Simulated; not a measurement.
# The cost of calculations on SnSiCl2

SnSiCl2 has 4 atoms, and is taken here as neutral and with spin multiplicity 1. A run at the r²SCAN-D4/def2-SVP level (80 basis functions) took 1.6 s, on 2 threads of an Arm Neoverse V1. Every run below took under ten seconds.

Neighbour distances: Sn–Cl 2.42 to 2.69 Å, Sn–Si 2.65 Å, Si–Cl 2.33 Å. Single points, run with an electronic-structure code. Each run used 2 threads of an Arm Neoverse V1.
- r²SCAN-D4 (def2-SVP, 80 functions; no search from other starts; core potential): 1.6 s; energy −1423.85873 hartree
- HF (STO-3G, 54 functions): 0.52 s; energy −7158.12683 hartree

No cost ratio is given, since the runs differ in settings.

The r²SCAN-D4/def2-SVP run was launched with `dft run input.yaml --threads 2 --pin off --max-ram 4350MiB --events-out events.jsonl --progress --plain --runs-dir runs`.

Times are wall-clock times, each measured once on a host shared with other jobs, which makes it rough. The program was a development build of December 2026, and later builds may differ in speed. Unless noted, its times include a search for a lower state from other starts. Results belong to these settings; their convergence is not shown here.
